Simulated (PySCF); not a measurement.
# C6H7N: results and run times by method

C6H7N (SMILES N#CC12CCC1C2) has 14 atoms, and is taken here as neutral and with spin multiplicity 1. An NMR calculation at the PBE0/pcSseg-1 level (154 basis functions) took 14 s in PySCF, on 1 thread of an Arm Neoverse V2. Every run below took under a minute.

Neighbour distances: C–N 1.15 Å, C–C 1.41 to 1.54 Å, C–H 1.08 to 1.09 Å. NMR calculations with field gradients, computed with PySCF 2.14.0 (with in-house routines). Settings: density fitting.

| Method | Basis | Mean C shielding (ppm) | Mean H shielding (ppm) | HOMO–LUMO gap (eV) | Wall time | Hardware |
| --- | --- | --- | --- | --- | --- | --- |
| OPBE | pcJ-1 (259 functions) | 147.0 | 30.01 | 6.25 | 45 s | 1 thread, Arm Neoverse V1 |
| CAM-B3LYP | pcSseg-1 (154 functions) | 145.4 | 30.11 | 10.86 | 21 s | 1 thread, Arm Neoverse V1 |
| PBE0 | pcSseg-1 (154 functions) | 147.2 | 30.02 | 8.40 | 14 s | 1 thread, Arm Neoverse V2 |

No ratio to OPBE/pcJ-1 is drawn for CAM-B3LYP/pcSseg-1 or PBE0/pcSseg-1, since the runs differ in hardware or settings.

Times are wall-clock times, each measured once on a shared host, where other jobs can slow it. The results hold for the settings shown, and need not be converged.
